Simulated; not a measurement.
# The cost of calculations on CH7Al2N

CH7Al2N has 11 atoms, and is taken here with a charge of +1 and with spin multiplicity 2. A run at the PBE-QIDH/ANO-RCC-VTZP level (226 basis functions) finished in 1.7 min, on 2 threads of an Arm Neoverse V1. Every run below took under five minutes.

Neighbour distances: Al–N 1.79 Å, C–N 1.47 Å, Al–H 1.58 to 1.59 Å, C–H 1.09 to 1.10 Å. Single points with forces, run with an electronic-structure code. Settings: unrestricted. Each one ran with 2 threads of an Arm Neoverse V1.

| Method | Basis | Energy (hartree) | Wall time | Notes |
| --- | --- | --- | --- | --- |
| r²SCAN | cc-pVDZ (99 functions) | −581.48685 | 24 s |  |
| PBE-QIDH | ANO-RCC-VTZP (226 functions) | −582.05283 | 1.7 min | 12 frozen orbitals |

No ratio is drawn from the two times, since the runs differ in settings.

The PBE-QIDH/ANO-RCC-VTZP run was launched with `dft run in.yaml --threads 2 --pin off --events-out ev --progress --plain --max-ram 4352MiB`.

Times are wall-clock times, each measured once on a host shared with other jobs, which makes it rough. The program was a development build of December 2026, and later builds may differ in speed. Unless noted, its times include a search for a lower state from other starts. The results hold for the settings shown, and need not be converged.
